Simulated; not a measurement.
# ZnBOF: results and run times by method

ZnBOF has 4 atoms, and is taken here as neutral and with spin multiplicity 1. A run at the r²SCAN-D4/def2-SVP level (73 basis functions) took 1.0 s, on 1 thread of an Intel Xeon 6975P-C (Granite Rapids). Every run below took under ten seconds.

Neighbour distances: Zn–O 1.62 Å, B–F 1.24 Å. No bond of normal length joins BF and ZnO, which come within 2.51 Å. Single points, computed with an electronic-structure code. Each one ran with 1 thread of an Intel Xeon 6975P-C (Granite Rapids).

| Method | Basis | Energy (hartree) | HOMO–LUMO gap (eV) | Wall time | Notes |
| --- | --- | --- | --- | --- | --- |
| r²SCAN-D4 | def2-SVP (73 functions) | −1978.61777 | 1.12 | 1.0 s | no search from other starts |
| HF | STO-3G (33 functions) | −1953.49821 | – | 0.70 s |  |

No cost ratio is given, since the runs differ in settings.

The r²SCAN-D4/def2-SVP run was launched with `dft run input.yaml --threads 1 --pin off --max-ram 2610MiB --events-out events.jsonl --progress --plain --runs-dir runs`.

Times are wall-clock times, each measured once on a shared host, where other jobs can slow it. The program was a development build of December 2026, and later builds may differ in speed. Unless noted, its times include a search for a lower state from other starts. Results belong to these settings; their convergence is not shown here.
